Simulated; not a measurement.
The cost of calculations on CSSnZn

CSSnZn (SMILES [S-][C]#[Sn][Zn]) has 4 atoms, and is taken here with a charge of −1 and with spin multiplicity 2. A run at the CCSD(T)/def2-SVPD level (113 basis functions) took 94 s, on 2 threads of an Arm Neoverse V2. Every run below took under five minutes.

Neighbour distances: Zn–Sn 2.97 Å, Sn–C 2.08 Å, C–S 1.63 Å. Single points, computed with an electronic-structure code. Settings: unrestricted; core potential. Hardware for each run: 2 threads of an Arm Neoverse V2.

Method   Basis                        Energy (hartree)  Correlation energy (hartree)  Wall time  Notes
PBE0     def2-TZVPD (190 functions)   −2429.60209       –                             55 s       also forces
MP2      def2-TZVPPD (211 functions)  −2428.00484       −1.44046                      3.5 min    15 frozen orbitals
CCSD(T)  def2-SVPD (113 functions)    −2426.90971       −0.77072                      94 s       15 frozen orbitals

No ratio to PBE0/def2-TZVPD is drawn for MP2/def2-TZVPPD or CCSD(T)/def2-SVPD, since the runs differ in settings. ⟨S²⟩ of the unrestricted determinant reaches 1.61, against 0.75 for a pure spin state. The T1 diagnostic reaches 0.048, so coupled cluster is less dependable here than usual.

The CCSD(T)/def2-SVPD run was launched with:
    dft run input.yaml --threads 2 --pin off --max-ram 4350MiB --events-out events.jsonl --progress --plain --runs-dir runs

Times are wall-clock times, each measured once on a host shared with other jobs, which makes it rough. The times of the program are those of a development build of December 2026. Unless noted, its times include a search for a lower state from other starts. Results belong to these settings; their convergence is not shown here.
